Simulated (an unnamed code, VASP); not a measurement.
# How long does r²SCAN take for InSn2Te3?

The system is a crystal of composition InSn2Te3. A run at the r²SCAN level (6 atoms, 6×6×2 k mesh) needed 7.8 min in VASP, with 1 MPI rank on an Intel Xeon Platinum 8559C (Emerald Rapids).

Cell: 6 atoms, space group P-3m1, edges of 4.498, 4.498 and 11.072 Å, angles of 90°, 90° and 120°, 32.33 Å³ per atom. Single points with forces, stress, bands on a path, DOS, Bader charges, populations and fields on a grid, run with the unnamed code. Settings: plane waves to 420 eV with PAW; a 12×12×4 k mesh; no spin polarisation. Each one ran with 1 thread of an Intel Xeon at 2.7 GHz.
- PBE: no gap, pressure 0.0 GPa, largest force 0.008 eV/Å
- PBEsol: no gap, pressure −2.4 GPa, largest force 0.010 eV/Å

Another cell: 6 atoms, space group P-3m1, edges of 4.460, 4.460 and 11.001 Å, angles of 90°, 90° and 120°, 31.58 Å³ per atom. Single point with forces and stress, run with VASP 6.6.1. Settings: plane waves to 520 eV with PAW (In_d, Sn_d, Te); a 6×6×2 k mesh; no spin polarisation. r²SCAN took 7.8 min with 1 MPI rank on an Intel Xeon Platinum 8559C (Emerald Rapids). Result: no gap, pressure −0.2 GPa, largest force 0.023 eV/Å.

The time of r²SCAN includes a first step with PBE, which took 94 s.

Each step of the r²SCAN run was launched with `mpirun -np 1 vasp_std > vasp.out`.

Each time is the wall time of a single run on a host shared with other jobs, which makes it rough. The unnamed code was a development build of December 2026. The results hold for the settings shown, and need not be converged.
